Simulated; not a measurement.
Timings for Au2Ag2: PBE, CCSD(T) and more

Au2Ag2 has 4 atoms, and is taken here as neutral and with spin multiplicity 1. A run at the CCSD(T)/def2-SVP level (126 basis functions) finished in 86 s, on 4 threads of an Arm Neoverse V2, building on an earlier run.

Neighbour distances: Au–Ag 2.71 Å, Ag–Ag 2.69 Å. Single points, computed with an electronic-structure code. Settings: no search from other starts; core potential. Each one ran with 4 threads of an Arm Neoverse V2.

Method     Basis                      Energy (hartree)  Correlation energy (hartree)  HOMO–LUMO gap (eV)  Wall time  Notes
PBE-D4     def2-TZVP (160 functions)  −565.68886        –                             1.80                2.8 s      started from an earlier run; also forces
B97M-V     def2-TZVP (160 functions)  −565.52345        –                             1.65                10 s       started from an earlier run
r²SCAN-D4  def2-TZVP (160 functions)  −565.78699        –                             2.07                5.5 s      started from an earlier run
LC-ωPBE    def2-TZVP (160 functions)  −565.60109        –                             6.77                3.3 s      started from an earlier run
PBE0-D4    def2-TZVP (160 functions)  −565.54668        –                             3.12                3.1 s      started from an earlier run
ωB97M-V    def2-TZVP (160 functions)  −565.24321        –                             6.28                13 s       started from an earlier run
PBE-QIDH   def2-SVP (126 functions)   −564.68498        –                             –                   9.5 s      no frozen orbitals; also forces
MP2        def2-TZVP (160 functions)  −563.75299        −1.85660                      –                   2.4 s      no frozen orbitals; started from an earlier run
RPA@PBE    def2-TZVP (160 functions)  −564.15188        −2.34702                      –                   6.5 s      no frozen orbitals; started from an earlier run
CCSD(T)    def2-SVP (126 functions)   −563.21789        −1.39964                      –                   86 s       no frozen orbitals; started from an earlier run

No ratio to PBE-D4/def2-TZVP is drawn for the higher levels, since the runs differ in settings.

The CCSD(T)/def2-SVP run was launched with:
    dft run in.yaml --threads 4 --pin off --events-out ev --progress --plain --max-ram 3916MiB

Each time is the wall time of a single run on a shared host, where other jobs can slow it. The program was a development build of December 2026, and later builds may differ in speed. The results hold for the settings shown, and need not be converged.
